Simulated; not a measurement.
# KMgCl3: results and run times by method

The system is a crystal of composition KMgCl3. A run at the HSE06 level (5 atoms, 4×4×4 k mesh) needed 42 s, on 2 threads of an Arm Neoverse V2. Every run below took under a minute.

Cell: 5 atoms, space group Pm-3m, edges of 4.966 Å, angles of 90°, 24.49 Å³ per atom. Single points with forces and stress, run with an electronic-structure code. Settings: no spin polarisation. Hardware for each run: 2 threads of an Arm Neoverse V2.
- PBE (plane waves to 420 eV with PAW; 6×6×6 mesh; also bands on a path): 1.9 s; gap 4.41 eV, pressure 1.2 GPa
- r²SCAN (plane waves to 500 eV with PAW; 4×4×4 mesh): 2.9 s; gap 5.29 eV, pressure 0.0 GPa
- HSE06 (plane waves to 420 eV with PAW; 4×4×4 mesh; also bands on a path): 42 s; gap 5.83 eV, pressure 0.4 GPa

No ratio to PBE is drawn for r²SCAN or HSE06, since the runs differ in settings.

Starting cell: 5 atoms, space group Pm-3m, edges of 4.943 Å, angles of 90°, 24.16 Å³ per atom. Relaxation of cell and atoms, computed with an electronic-structure code. Settings: plane waves to 500 eV with PAW; a 6×6×6 k mesh; no spin polarisation. r²SCAN+rVV10 took 26 s on 2 threads of an AMD EPYC 7R13 (Zen 3). Result: relaxed volume 24.05 Å³/atom, gap 5.35 eV.

The HSE06 run was launched with `dft run input.yaml --threads 2 --pin off --max-ram 2211MiB --backend cpu --events-out ev --progress --plain --runs-dir out`.

Each time is the wall time of a single run on a shared host, where other jobs can slow it. The program was a development build of December 2026, and later builds may differ in speed. Gaps are read on the k mesh, which can miss the band edges. Results belong to these settings; their convergence is not shown here.
